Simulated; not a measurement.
# What r²SCAN and CCSD(T) cost for C5H6BF

C5H6BF (SMILES BC1=C(F)CC=C1) has 13 atoms, and is taken here as neutral and with spin multiplicity 1. A run at the CCSD(T)/def2-SVP level (128 basis functions) took 39 s, on 2 threads of an Intel Xeon at 2.7 GHz.

Neighbour distances include: C–F 1.33 Å, C–C 1.36 to 1.51 Å, B–C 1.53 Å, C–H 1.10 to 1.11 Å. Single points, computed with an electronic-structure code. Each run used 2 threads of an Intel Xeon at 2.7 GHz.
- MP2 (def2-TZVPP, 301 functions; 7 frozen orbitals): 16 s; energy −318.15675 hartree, correlation energy −1.13608 hartree
- CCSD(T) (def2-SVP, 128 functions; 7 frozen orbitals): 39 s; energy −317.66439 hartree, correlation energy −1.00487 hartree

No ratio is drawn from the two times, since the runs differ in settings.

Another geometry was used too. Neighbour distances include: C–F 1.33 Å, C–C 1.34 to 1.49 Å, B–C 1.53 Å, C–H 1.07 to 1.09 Å. Single point, computed with an electronic-structure code. Settings: def2-SVP (128 functions); no search from other starts. r²SCAN-D4 took 2.0 s on 2 threads of an Intel Xeon at 2.7 GHz. Result: energy −318.36103 hartree, HOMO–LUMO gap 3.16 eV.

The CCSD(T)/def2-SVP run was launched with `dft run input.yaml --threads 2 --pin off --max-ram 5220MiB --events-out events.jsonl --progress --plain --runs-dir runs`.

Each time is the wall time of a single run on a host shared with other jobs, which makes it rough. The program was a development build of December 2026, and later builds may differ in speed. Unless noted, its times include a search for a lower state from other starts. The results hold for the settings shown, and need not be converged.
